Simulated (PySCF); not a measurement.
How long does PBE0 take for C6H6FN?

C6H6FN (SMILES CC#CC=NC=CF) has 14 atoms, and is taken here as neutral and with spin multiplicity 1. An NMR calculation at the PBE0/6-311+G(2d,p) level (252 basis functions) took 40 s in PySCF, on 1 thread of an Arm Neoverse V2. Every run below took under a minute.

Neighbour distances: C–F 1.35 Å, C–N 1.27 to 1.37 Å, C–C 1.21 to 1.44 Å, C–H 1.08 to 1.09 Å. NMR calculations, run with PySCF 2.14.0 (with in-house routines). Settings: density fitting. Hardware for each run: 1 thread of an Arm Neoverse V2.

Method     Basis                          Mean C shielding (ppm)  Mean H shielding (ppm)  HOMO–LUMO gap (eV)  Wall time  Notes
BHandHLYP  STO-3G (46 functions)          155.9                   28.99                   7.64                4.8 s      also field gradients
PBE0       6-311+G(2d,p) (252 functions)  87.7                    27.39                   4.98                40 s

No ratio is drawn from the two times, since the runs differ in settings.

Times are wall-clock times, each measured once on a shared host, where other jobs can slow it. Results belong to these settings; their convergence is not shown here.
